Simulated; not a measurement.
# Timings for CH5ClSi2: BLYP, CCSD(T) and more

CH5ClSi2 has 9 atoms, and is taken here as neutral and with spin multiplicity 1. A run at the CCSD(T)/def2-TZVPP level (227 basis functions) needed 1.7 min, on 2 threads of an Arm Neoverse V1. Every run below took under five minutes.

Neighbour distances include: Si–Si 2.53 Å, C–Cl 1.78 Å, Si–C 1.84 to 1.95 Å, Si–H 1.48 to 1.61 Å. Single points, run with an electronic-structure code. Hardware for each run: 2 threads of an Arm Neoverse V1.

| Method | Basis | Energy (hartree) | Correlation energy (hartree) | HOMO–LUMO gap (eV) | Dipole (D) | Wall time | Notes |
| --- | --- | --- | --- | --- | --- | --- | --- |
| BLYP-D4 | def2-TZVPP (227 functions) | −1080.26465 | – | 3.38 | – | 3.3 s |  |
| revPBE-D4 | def2-TZVPP (227 functions) | −1080.09237 | – | 3.40 | – | 3.3 s |  |
| B97M-V | def2-TZVPP (227 functions) | −1080.01641 | – | 3.78 | – | 14 s |  |
| r²SCAN-D4 | def2-TZVPP (227 functions) | −1080.17153 | – | 3.73 | 2.27 | 8.5 s | also forces |
| BHLYP-D4 | def2-TZVPP (227 functions) | −1080.25976 | – | 6.99 | – | 5.5 s |  |
| HSE06-D4 | def2-TZVPP (227 functions) | −1079.81931 | – | 4.42 | – | 5.5 s |  |
| PBE0-D4 | def2-TZVPP (227 functions) | −1079.84315 | – | 5.19 | – | 5.0 s |  |
| B2PLYP | def2-TZVPP (227 functions) | −1079.86442 | – | – | – | 8.5 s | 16 frozen orbitals |
| MP2 | def2-QZVPP (417 functions) | −1078.79849 | −0.65423 | – | – | 28 s | 16 frozen orbitals |
| RPA@PBE | def2-TZVPP (227 functions) | −1079.12884 | −1.07396 | – | – | 7.5 s | 16 frozen orbitals |
| CCSD(T) | def2-TZVPP (227 functions) | −1078.80523 | −0.69322 | – | – | 1.7 min | 16 frozen orbitals |

On like hardware and at like settings, B2PLYP/def2-TZVPP took about 2.6 times as long as BLYP-D4/def2-TZVPP, RPA@PBE/def2-TZVPP about 2.3 times and CCSD(T)/def2-TZVPP about 30 times. No ratio to BLYP-D4/def2-TZVPP is drawn for r²SCAN-D4/def2-TZVPP or MP2/def2-QZVPP, since the runs differ in settings.

The CCSD(T)/def2-TZVPP run was launched with `dft run in.yaml --threads 2 --pin off --events-out ev --progress --plain --max-ram 4352MiB`.

Each time is the wall time of a single run on a shared host, where other jobs can slow it. The program was a development build of December 2026, and later builds may differ in speed. Unless noted, its times include a search for a lower state from other starts. The results hold for the settings shown, and need not be converged.
